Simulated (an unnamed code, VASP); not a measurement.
# Si48C48H: results and run times by method

The system is a supercell of composition Si48C48H with a charge of −1 per cell. A run at the HSE06 level (97 atoms, 1×1×1 shifted k mesh) needed 14 s in the unnamed code, on one NVIDIA H100 GPU and 4 threads of an AMD EPYC 7R13 (Zen 3).

Cell: 97 atoms, edges of 10.718, 10.718 and 10.129 Å, angles of 90°, 90° and 120°, 10.39 Å³ per atom. Single points with forces, run with the unnamed code. Settings: a 1×1×1 shifted k mesh; no spin polarisation. Each run used one NVIDIA H100 GPU and 4 threads of an AMD EPYC 7R13 (Zen 3).
- r²SCAN (plane waves to 500 eV with PAW): 2.5 s; gap 2.75 eV, largest force 0.144 eV/Å
- HSE06 (plane waves to 420 eV with PAW): 14 s; gap 3.28 eV, largest force 0.092 eV/Å

No cost ratio is given, since the runs differ in settings.

Another structure of this composition: 97 atoms, edges of 9.234, 10.663 and 10.076 Å, angles of 90°, 10.23 Å³ per atom. Single points with forces and stress, run with VASP 6.6.1. Settings: plane waves to 520 eV with PAW (C, H, Si); a 1×1×1 k mesh; no spin polarisation.
- PBEsol: largest force 0.037 eV/Å
- HSE06 (PRECFOCK = Fast): largest force 0.490 eV/Å

Each step of the HSE06 (VASP) run was launched with `mpirun -np 4 vasp_gam > vasp.out`.

Times are wall-clock times, each measured once on a shared host, where other jobs can slow it. Other jobs may have used the GPU too. The times of the unnamed code are those of a development build of December 2026. Gaps lie between the cell's highest filled and lowest empty level on the k mesh. Results belong to these settings; their convergence is not shown here.
